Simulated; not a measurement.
# BGe2H4Cl at 3 levels of theory: results, times and hardware

BGe2H4Cl (SMILES [BH2-]1[GeH]2[Cl+][GeH]12) has 8 atoms, and is taken here as neutral and with spin multiplicity 1. A run at the CCSD(T)/def2-SVP level (116 basis functions) took 15 s, on 2 threads of an Arm Neoverse V2. Every run below took under a minute.

Neighbour distances include: Ge–Ge 2.83 Å, Ge–Cl 2.46 Å, B–Ge 2.15 Å, Ge–H 1.60 Å. Single points, run with an electronic-structure code. Each one ran with 2 threads of an Arm Neoverse V2.
- MP2 (def2-TZVPP, 225 functions; 24 frozen orbitals): 7.5 s; energy −4638.04731 hartree, correlation energy −0.81316 hartree
- CCSD(T) (def2-SVP, 116 functions; 24 frozen orbitals): 15 s; energy −4637.26250 hartree, correlation energy −0.74325 hartree

No cost ratio is given, since the runs differ in settings.

Another geometry was used too. Neighbour distances include: Ge–Ge 2.79 Å, Ge–Cl 2.33 Å, B–Ge 2.12 Å, Ge–H 1.61 Å. Single point, computed with an electronic-structure code. Settings: def2-SVP (116 functions); no search from other starts. r²SCAN-D4 took 2.2 s on 2 threads of an Arm Neoverse V2. Result: energy −4640.71612 hartree.

The CCSD(T)/def2-SVP run was launched with `dft run input.yaml --threads 2 --pin off --max-ram 4350MiB --events-out events.jsonl --progress --plain --runs-dir runs`.

Times are wall-clock times, each measured once on a shared host, where other jobs can slow it. The times of the program are those of a development build of December 2026. Unless noted, its times include a search for a lower state from other starts. Results belong to these settings; their convergence is not shown here.
